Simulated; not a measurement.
# LiSn5: results and run times by method

LiSn5 has 6 atoms, and is taken here with a charge of +1 and with spin multiplicity 1. A run at the CCSD(T)/def2-SVP level (139 basis functions) needed 86 s, on 4 threads of an Arm Neoverse V1, building on an earlier run. Every run below took under five minutes.

Neighbour distances: Sn–Sn 2.80 to 3.43 Å, Li–Sn 2.90 Å. Single points, run with an electronic-structure code. Settings: no search from other starts; core potential; started from an earlier run. Each one ran with 4 threads of an Arm Neoverse V1.

| Method | Basis | Energy (hartree) | Correlation energy (hartree) | HOMO–LUMO gap (eV) | Wall time | Notes |
| --- | --- | --- | --- | --- | --- | --- |
| PBE-D4 | def2-TZVP (264 functions) | −1079.01438 | – | 1.26 | 7.0 s | also forces |
| revPBE-D4 | def2-TZVP (264 functions) | −1079.27838 | – | 1.27 | 6.0 s |  |
| r²SCAN-D4 | def2-TZVP (264 functions) | −1079.41112 | – | 1.44 | 14 s |  |
| BHLYP-D4 | def2-TZVP (264 functions) | −1078.66663 | – | 3.61 | 14 s |  |
| PBE0-D4 | def2-TZVP (264 functions) | −1079.03547 | – | 2.44 | 13 s |  |
| PBE-QIDH | def2-TZVP (264 functions) | −1078.03384 | – | – | 23 s | 20 frozen orbitals |
| MP2 | def2-TZVP (264 functions) | −1075.78367 | −1.63085 | – | 18 s | 20 frozen orbitals |
| CCSD(T) | def2-SVP (139 functions) | −1074.68501 | −0.56593 | – | 86 s | 20 frozen orbitals |

No ratio to PBE-D4/def2-TZVP is drawn for the higher levels, since the runs differ in settings.

The CCSD(T)/def2-SVP run was launched with `dft run in.yaml --threads 4 --pin off --events-out ev --progress --plain --max-ram 4787MiB`.

Times are wall-clock times, each measured once on a host shared with other jobs, which makes it rough. The program was a development build of December 2026, and later builds may differ in speed. Results belong to these settings; their convergence is not shown here.
